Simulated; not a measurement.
# C4H7BO at 3 levels of theory: results, times and hardware

C4H7BO (SMILES BC1(C=O)CC1) has 13 atoms, and is taken here as neutral and with spin multiplicity 1. A run at the CCSD(T)/def2-SVP level (119 basis functions) finished in 7.5 s, on 2 threads of an Intel Xeon 6975P-C (Granite Rapids). Every run below took under ten seconds.

Neighbour distances include: C–O 1.21 Å, C–C 1.46 to 1.56 Å, B–C 1.53 Å, C–H 1.09 to 1.12 Å. Single points, run with an electronic-structure code. Each one ran with 2 threads of an Intel Xeon 6975P-C (Granite Rapids).

| Method | Basis | Energy (hartree) | Correlation energy (hartree) | Wall time | Notes |
| --- | --- | --- | --- | --- | --- |
| MP2 | def2-TZVPP (284 functions) | −256.12372 | −0.98553 | 5.4 s | 6 frozen orbitals |
| CCSD(T) | def2-SVP (119 functions) | −255.73612 | −0.88448 | 7.5 s | 6 frozen orbitals |

No cost ratio is given, since the runs differ in settings.

Another geometry was used too. Neighbour distances include: C–O 1.21 Å, C–C 1.46 to 1.55 Å, B–C 1.54 Å, C–H 1.08 to 1.11 Å. Single point, computed with an electronic-structure code. Settings: def2-SVP (119 functions); no search from other starts. r²SCAN-D4 took 1.1 s on 2 threads of an Intel Xeon 6975P-C (Granite Rapids). Result: energy −256.30973 hartree, HOMO–LUMO gap 3.90 eV.

The CCSD(T)/def2-SVP run was launched with `dft run input.yaml --threads 2 --pin off --max-ram 5220MiB --events-out events.jsonl --progress --plain --runs-dir runs`.

Times are wall-clock times, each measured once on a host shared with other jobs, which makes it rough. The times of the program are those of a development build of December 2026. Unless noted, its times include a search for a lower state from other starts. Results belong to these settings; their convergence is not shown here.
